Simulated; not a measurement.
What LDA and CCSD(T) cost for C4H11In

C4H11In (SMILES CC(C)[CH2][InH2]) has 16 atoms, and is taken here as neutral and with spin multiplicity 1. A run at the CCSD(T)/def2-SVP level (137 basis functions) needed 27 s, on 4 threads of an Intel Xeon Platinum 8375C (Ice Lake).

Neighbour distances: In–C 2.17 Å, C–C 1.52 Å, In–H 1.73 Å, C–H 1.09 to 1.10 Å. Single points, computed with an electronic-structure code. Settings: core potential. Each run used 4 threads of an Intel Xeon Platinum 8375C (Ice Lake).

Method        Basis                       Energy (hartree)  Correlation energy (hartree)  HOMO–LUMO gap (eV)  Dipole (D)  Wall time  Notes
LDA           def2-TZVPP (328 functions)  −347.35721        –                             3.61                –           3.3 s
BLYP-D4       def2-TZVPP (328 functions)  −349.08101        –                             3.66                –           6.0 s
B97M-V        def2-TZVPP (328 functions)  −349.22108        –                             4.02                –           17 s
r²SCAN-D4     def2-TZVPP (328 functions)  −349.17822        –                             4.24                1.15        12 s       also forces
CAM-B3LYP-D4  def2-TZVPP (328 functions)  −349.09979        –                             7.67                –           8.5 s
HSE06-D4      def2-TZVPP (328 functions)  −349.00440        –                             4.84                –           6.5 s
PBE0-D4       def2-TZVPP (328 functions)  −349.01738        –                             5.59                –           6.5 s
B2PLYP        def2-TZVPP (328 functions)  −348.83202        –                             –                   –           13 s       8 frozen orbitals
MP2           def2-TZVPP (328 functions)  −348.12042        −1.01268                      –                   –           14 s       8 frozen orbitals
RPA@PBE       def2-TZVPP (328 functions)  −348.70223        −1.65451                      –                   –           13 s       8 frozen orbitals
CCSD(T)       def2-SVP (137 functions)    −347.70541        −0.77526                      –                   –           27 s       8 frozen orbitals

On like hardware and at like settings, B2PLYP/def2-TZVPP took about 4.0 times as long as LDA/def2-TZVPP, MP2/def2-TZVPP about 4.1 times and RPA@PBE/def2-TZVPP about 3.8 times. No ratio to LDA/def2-TZVPP is drawn for r²SCAN-D4/def2-TZVPP or CCSD(T)/def2-SVP, since the runs differ in settings.

The CCSD(T)/def2-SVP run was launched with:
    dft run in.yaml --threads 4 --pin off --events-out ev --progress --plain --max-ram 11315MiB

Each time is the wall time of a single run on a shared host, where other jobs can slow it. The program was a development build of December 2026, and later builds may differ in speed. Unless noted, its times include a search for a lower state from other starts. The results hold for the settings shown, and need not be converged.
